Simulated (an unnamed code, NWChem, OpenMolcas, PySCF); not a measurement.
# Timings for B3H3O3: PBE, PBE0 and more

B3H3O3 (SMILES B1OBOBO1) has 9 atoms, and is taken here as neutral and with spin multiplicity 1.

Neighbour distances: B–O 1.37 Å, B–H 1.19 Å. Single points, run with OpenMolcas 26.06. Settings: 6-31G* (90 functions). Each run used 1 thread of an Intel Xeon 6975P-C (Granite Rapids).

| Method | Energy (hartree) | Correlation energy (hartree) | HOMO–LUMO gap (eV) | Wall time | Notes |
| --- | --- | --- | --- | --- | --- |
| PBE | −301.93029 | – | 6.44 | 28 s | also forces |
| SVWN5 | −299.85176 | – | 6.25 | 20 s | also forces |
| M06-L | −302.26850 | – | 7.25 | 34 s | also forces |
| r²SCAN | −302.13805 | – | 7.28 | 34 s | also forces |
| HF | −300.69756 | – | 17.48 | 7.2 s | also forces |
| B3LYP | −302.31490 | – | 8.72 | 26 s | also forces |
| M06-2X | −302.20403 | – | 11.84 | 37 s | also forces |
| PBE0 | −301.95591 | – | 9.22 | 28 s | also forces |
| B2PLYP | −302.02080 | – | – | 20 s | 6 frozen orbitals |
| MP2 | −301.42604 | −0.72847 | – | 5.4 s | 6 frozen orbitals |
| CCSD(T) | −301.47486 | −0.77730 | – | 74 s | 6 frozen orbitals |

With matching settings and hardware, r²SCAN took about 1.2 times as long as PBE, and PBE0 about as long. No ratio to PBE is drawn for B2PLYP, MP2 or CCSD(T), since the runs differ in settings. MP2 gives 94 % of the correlation energy of CCSD(T).

Another geometry was used too. Neighbour distances: B–O 1.37 Å, B–H 1.20 Å. NMR calculations, run with PySCF 2.14.0 (with in-house routines). Settings: pcSseg-2 (258 functions); density fitting. Each run used 1 thread of an Arm Neoverse V2.

| Method | Mean H shielding (ppm) | HOMO–LUMO gap (eV) |
| --- | --- | --- |
| PBE | 26.39 | 6.32 |
| PBE0 | 26.58 | 9.01 |

Neighbour distances: B–O 1.37 Å, B–H 1.19 Å. Single points, run with NWChem 7.3.0. Settings: 6-31G* (90 functions). Each run used 1 thread of an Intel Xeon at 2.3 GHz.

| Method | Energy (hartree) | Correlation energy (hartree) | HOMO–LUMO gap (eV) | Notes |
| --- | --- | --- | --- | --- |
| PBE | −301.93029 | – | 6.44 | also forces |
| HF | −300.69756 | – | – | also forces |
| PBE0 | −301.95591 | – | – | also forces |
| MP2 | −301.42604 | −0.72847 | – | 6 frozen orbitals; also forces |
| CCSD(T) | −301.47486 | −0.77730 | – | 6 frozen orbitals |

On like hardware and at like settings, PBE0 took about as long as PBE. No ratio to PBE is drawn for MP2 or CCSD(T), since the runs differ in settings. MP2 gives 94 % of the correlation energy of CCSD(T).

Neighbour distances: B–O 1.37 Å, B–H 1.20 Å. Single points, run with the unnamed code. Settings: def2-SVP (99 functions). Hardware for each run: 1 thread of an Intel Xeon 6975P-C (Granite Rapids).

| Method | Energy (hartree) | Correlation energy (hartree) | Notes |
| --- | --- | --- | --- |
| PBE | −301.71594 | – |  |
| r²SCAN | −301.91807 | – |  |
| HF | −300.46737 | – |  |
| PBE0-D4 | −301.74290 | – |  |
| MP2 | −301.23529 | −0.76791 | 6 frozen orbitals |

The MP2/def2-SVP run was launched with `dft run in.yaml --threads 1 --pin off --max-ram 3480MiB --events-out events.jsonl --progress --plain --runs-dir runs`.

Each time is the wall time of a single run on a shared host, where other jobs can slow it. The unnamed code was a development build of December 2026. Results belong to these settings; their convergence is not shown here.
